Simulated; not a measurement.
# What HF and r²SCAN cost for SiHTeClF

SiHTeClF (SMILES F[SiH][Te]Cl) has 5 atoms, and is taken here as neutral and with spin multiplicity 2. A run at the r²SCAN-D4/def2-SVP level (81 basis functions) finished in 6.9 s, on 1 thread of an Arm Neoverse V2. Every run below took under ten seconds.

Neighbour distances: Te–Cl 2.35 Å, Si–Te 2.50 Å, Si–F 1.63 Å, Si–H 1.47 Å. Single points, run with an electronic-structure code. Settings: unrestricted. Each run used 1 thread of an Arm Neoverse V2.

| Method | Basis | Energy (hartree) | Wall time | Notes |
| --- | --- | --- | --- | --- |
| r²SCAN-D4 | def2-SVP (81 functions) | −1117.88107 | 6.9 s | no search from other starts; core potential |
| HF | STO-3G (51 functions) | −7385.96063 | 1.5 s |  |

No ratio is drawn from the two times, since the runs differ in settings.

The r²SCAN-D4/def2-SVP run was launched with `dft run input.yaml --threads 1 --pin off --max-ram 2610MiB --events-out events.jsonl --progress --plain --runs-dir runs`.

Times are wall-clock times, each measured once on a shared host, where other jobs can slow it. The times of the program are those of a development build of December 2026. Unless noted, its times include a search for a lower state from other starts. The results hold for the settings shown, and need not be converged.
